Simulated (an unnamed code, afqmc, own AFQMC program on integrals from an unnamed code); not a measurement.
How long for BHO?

BHO has 3 atoms, and is taken here as neutral and with spin multiplicity 3, which need not be its ground state.

Neighbour distances: B–O 1.34 Å, B–H 1.22 Å. Single points, computed with the unnamed code.

Method    Basis                       Energy (hartree)  Correlation energy (hartree)  Wall time  Hardware                                            Notes
PBE       cc-pVDZ (33 functions)      −100.41582        –                             0.86 s     1 thread, AMD EPYC 7R13 (Zen 3)                     unrestricted
r²SCAN    cc-pVDZ (33 functions)      −100.48923        –                             1.2 s      1 thread, AMD EPYC 7R13 (Zen 3)                     unrestricted
HF        cc-pVDZ (33 functions)      −100.04571        –                             0.27 s     1 thread, AMD EPYC 7R13 (Zen 3)                     unrestricted
B3LYP     cc-pVDZ (33 functions)      −100.54304        –                             0.61 s     1 thread, AMD EPYC 7R13 (Zen 3)                     unrestricted
PBE0      cc-pVDZ (33 functions)      −100.42194        –                             0.58 s     1 thread, AMD EPYC 7R13 (Zen 3)                     unrestricted
ωB97M-V   cc-pVDZ (33 functions)      −100.49650        –                             1.9 s      1 thread, AMD EPYC 7R13 (Zen 3)                     unrestricted
B2PLYP    cc-pVDZ (33 functions)      −100.44422        –                             0.70 s     1 thread, AMD EPYC 7R13 (Zen 3)                     2 frozen orbitals; unrestricted
RPA@PBE   cc-pVDZ (33 functions)      −100.39254        −0.38201                      1.4 s      1 thread, AMD EPYC 7R13 (Zen 3)                     2 frozen orbitals; unrestricted
CCSD(T)   cc-pVDZ (33 functions)      −100.27852        −0.23281                      1.8 s      1 thread, AMD EPYC 7R13 (Zen 3)                     2 frozen orbitals; unrestricted
CCSD(T)   def2-QZVPP (144 functions)  −100.39922        −0.31276                      12 s       4 threads, Arm Neoverse V1                          2 frozen orbitals; unrestricted
CCSDT(Q)  cc-pVDZ (33 functions)      −100.28044        −0.23473                      13 s       1 thread, AMD EPYC 7R13 (Zen 3)                     2 frozen orbitals; unrestricted
CCSDTQ    cc-pVDZ (33 functions)      −100.28040        −0.23469                      70 s       1 × NVIDIA H100 + 2 threads, AMD EPYC 7R13 (Zen 3)  2 frozen orbitals; unrestricted
full CI   6-31G (20 functions)        −100.14826        –                             6.0 s      1 × NVIDIA H100 + 2 threads, AMD EPYC 7R13 (Zen 3)  2 frozen orbitals; restricted open-shell

No ratio to PBE/cc-pVDZ is drawn for the higher levels, because of different hardware or settings or searches for a lower state. CCSDTQ/cc-pVDZ lies 1.88 millihartree below CCSD(T)/cc-pVDZ.

Another geometry was used too. Neighbour distances: B–O 1.20 Å, B–H 1.17 Å. Single point, computed with afqmc (an in-house AFQMC program). Settings: cc-pVQZ (140 functions); unrestricted; 10 correlated electrons; integrals made beforehand; AFQMC/CISD (phaseless, with the CISD trial state; statistical error 0.22 millihartree) on one NVIDIA H100 GPU and 2 threads of an AMD EPYC 7R13 (Zen 3). Result: energy −100.31191 hartree.

The AFQMC/CISD/cc-pVQZ run was launched with:
    afqmc ham --method phaseless --trial cisd --walkers 200 --populations 10 --least-time 60 --time-step 0.005 --steps-per-block 50 --equilibration-blocks 28 --max-blocks 4000 --target-error 0.00019 --factor-cut 1e-05 --start spin_pure --seed 6206 --release-times 0.24,0.51,0.99,1.62,2.4 --release-step 0.03 --release-every 3 --taylor-order 6

Each time is the wall time of a single run on a shared host, where other jobs can slow it. Other jobs may have used the GPU too. The times of the unnamed code are those of a development build of December 2026. Unless noted, its times include a search for a lower state from other starts. The results hold for the settings shown, and need not be converged.
